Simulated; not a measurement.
What PBE and r²SCAN cost for CaNbO3

The system is a crystal of composition CaNbO3. A run at the r²SCAN level (10 atoms, 8×8×8 k mesh) finished in 34 s, on 1 thread of an Intel Xeon Gold 6455B (Sapphire Rapids).

Cell: 10 atoms, space group Imma, edges of 5.614 Å, angles of 119.4°, 90.7° and 119.9°, 12.58 Å³ per atom. Single points with forces and stress, computed with an electronic-structure code. Settings: an 8×8×8 k mesh; no spin polarisation. Each run used 1 thread of an Intel Xeon Gold 6455B (Sapphire Rapids).

Method  Basis        Gap (eV)  Pressure (GPa)  Largest force (eV/Å)  Wall time  Notes
PBE     PAW, 420 eV  none      0.0             0.002                 2.0 min    also bands on a path, DOS, Bader charges, populations and fields on a grid
r²SCAN  PAW, 500 eV  none      −3.5            0.047                 34 s

No cost ratio is given, since the runs differ in settings.

The r²SCAN run was launched with:
    dft run input.yaml --threads 1 --pin off --max-ram 2560MiB --backend cpu --events-out ev --progress --plain --runs-dir out

Each time is the wall time of a single run on a host shared with other jobs, which makes it rough. The times of the program are those of a development build of December 2026. The results hold for the settings shown, and need not be converged.
